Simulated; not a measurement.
# How long does PBE0 take for BH5SO2?

BH5SO2 has 9 atoms, and is taken here as neutral and with spin multiplicity 1. A geometry optimisation at the PBE0/def2-SVP level (85 basis functions) finished in 30 s, on 2 threads of an Arm Neoverse V2. Every run below took under a minute.

Neighbour distances at the start include: B–S 1.87 Å, B–O 1.36 Å, S–H 1.35 Å, O–H 0.96 Å. No bond of normal length joins BH3SO2 and H2, which come within 2.33 Å. Geometry optimisation, run with an electronic-structure code. Settings: def2-SVP (85 functions). PBE0 took 30 s on 2 threads of an Arm Neoverse V2. Result: energy −576.00320 hartree, dipole 3.81 D.

Neighbour distances at the start include: B–S 1.87 Å, B–O 1.37 to 1.38 Å, S–H 1.36 Å, O–H 0.98 Å. No bond of normal length joins BH3SO2 and H2, which come within 2.37 Å. Geometry optimisation, run with an electronic-structure code. Settings: 6-31G* (74 functions). PBE-D4 took 42 s on 1 thread of an Arm Neoverse V1. Result: energy −576.18548 hartree, dipole 3.86 D.

The PBE0/def2-SVP run was launched with `dft run input.yaml --threads 2 --pin off --max-ram 3072MiB --backend cpu --events-out ev --progress --plain --runs-dir out`.

Each time is the wall time of a single run on a shared host, where other jobs can slow it. The times of the program are those of a development build of December 2026. Unless noted, its times include a search for a lower state from other starts. The results hold for the settings shown, and need not be converged.
